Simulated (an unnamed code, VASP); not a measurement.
# The cost of calculations on CO

The system is a crystal of composition CO. A relaxation of cell and atoms at the r²SCAN level (4 atoms, 18×18×10 k mesh) needed 9.3 min in VASP, with 1 MPI rank on an Intel Xeon.

Starting cell: 4 atoms, space group P4_2/mmc, edges of 2.416, 2.416 and 4.837 Å, angles of 90°, 7.06 Å³ per atom. Relaxation of cell and atoms, run with VASP 6.6.1. Settings: plane waves to 600 eV with PAW (C, O); an 18×18×10 k mesh; no spin polarisation. r²SCAN took 9.3 min with 1 MPI rank on an Intel Xeon. Result: relaxed volume 6.96 Å³/atom, no gap.

The time of r²SCAN includes a first step with PBE, which took 50 s.

Starting cell: 4 atoms, space group P4_2/mmc, edges of 3.416, 3.416 and 2.809 Å, angles of 90°, 8.20 Å³ per atom. Relaxation of cell and atoms, computed with the unnamed code. Further output: fields on a grid. Settings: plane waves to 420 eV with PAW; a 14×14×16 k mesh; no spin polarisation; PBE-D3(BJ). Result: relaxed volume 8.20 Å³/atom, no gap.

Each step of the r²SCAN run was launched with `mpirun -np 1 vasp_std > vasp.out`.

Times are wall-clock times, each measured once on a shared host, where other jobs can slow it. The results hold for the settings shown, and need not be converged.
